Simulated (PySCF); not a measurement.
# What B97-2 and PBE0 cost for C2H7F3SSi2

C2H7F3SSi2 (SMILES CS[SiH]([SiH3])C(F)(F)F) has 15 atoms, and is taken here as neutral and with spin multiplicity 1. A run at the PBE0/def2-SVP level (159 basis functions) needed 18 s in PySCF, on 1 thread of an Arm Neoverse N1. Every run below took under a minute.

Neighbour distances include: Si–S 2.14 Å, Si–Si 2.33 Å, C–S 1.82 Å, Si–C 1.94 Å. NMR calculation, computed with PySCF 2.14.0 (with in-house routines). Settings: pcSseg-1 (192 functions); density fitting; continuum solvent, tetrahydrofuran. B97-2 took 47 s on 1 thread of an Arm Neoverse N1. Result: mean C shielding 110.3 ppm, mean H shielding 28.55 ppm, HOMO–LUMO gap 6.12 eV.

The geometry is the same as above. Single point, run with PySCF 2.14.0 (with in-house routines). Settings: def2-SVP (159 functions); density fitting; continuum solvent, tetrahydrofuran. PBE0 took 18 s on 1 thread of an Arm Neoverse N1. Result: energy −1355.79604 hartree, HOMO–LUMO gap 6.39 eV, dipole 4.55 D.

Times are wall-clock times, each measured once on a host shared with other jobs, which makes it rough. Results belong to these settings; their convergence is not shown here.
